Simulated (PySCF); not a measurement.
# What ωB97X-D and PBE0 cost for C6H7N

C6H7N (SMILES N#CC1C2CCC12) has 14 atoms, and is taken here as neutral and with spin multiplicity 1. An NMR calculation at the PBE0/aug-cc-pVDZ level (224 basis functions) finished in 41 s in PySCF, on 1 thread of an Intel Xeon Platinum 8259CL (Cascade Lake).

Neighbour distances: C–N 1.15 Å, C–C 1.42 to 1.54 Å, C–H 1.08 to 1.09 Å. NMR calculations, run with PySCF 2.14.0 (with in-house routines). Settings: density fitting. Each run used 1 thread of an Intel Xeon Platinum 8259CL (Cascade Lake).
- PBE0 (aug-cc-pVDZ, 224 functions): 41 s; mean C shielding 161.8 ppm, mean H shielding 29.86 ppm, HOMO–LUMO gap 8.03 eV
- ωB97X-D (Sadlej pVTZ, 231 functions): 71 s; mean C shielding 163.9 ppm, mean H shielding 29.89 ppm, HOMO–LUMO gap 10.89 eV

No ratio is drawn from the two times, since the runs differ in settings.

Each time is the wall time of a single run on a host shared with other jobs, which makes it rough. Results belong to these settings; their convergence is not shown here.
